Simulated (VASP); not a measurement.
# Timings for CeO2: PBE and r²SCAN

The system is a periodic cell of composition CeO2. A run at the r²SCAN level (3 atoms, 3×3×3 k mesh) finished in 44 s in VASP, with 1 MPI rank on an Intel Xeon Platinum 8559C (Emerald Rapids).

Cell: 3 atoms, edges of 3.825 Å, angles of 60°, 13.20 Å³ per atom. Single points with forces and stress, computed with VASP 6.6.1. Settings: a 3×3×3 k mesh; no spin polarisation.

| Method | Basis | Gap (eV) | Pressure (GPa) | Largest force (eV/Å) | Wall time | Hardware |
| --- | --- | --- | --- | --- | --- | --- |
| PBE | PAW (Ce, O), 600 eV | 2.12 | 5.5 | 0.149 | 26 s | 1 MPI rank, Intel Xeon Platinum 8481C (Sapphire Rapids) |
| r²SCAN | PAW (Ce, O), 800 eV | 2.39 | 3.0 | 0.154 | 44 s | 1 MPI rank, Intel Xeon Platinum 8559C (Emerald Rapids) |

No ratio is drawn from the two times, since the runs differ in hardware and settings. The time of r²SCAN includes a first step with PBE, which took 15 s.

Each step of the r²SCAN run was launched with `mpirun -np 1 vasp_std > vasp.out`.

Each time is the wall time of a single run on a shared host, where other jobs can slow it. Gaps are read on the k mesh, which can miss the band edges. The results hold for the settings shown, and need not be converged.
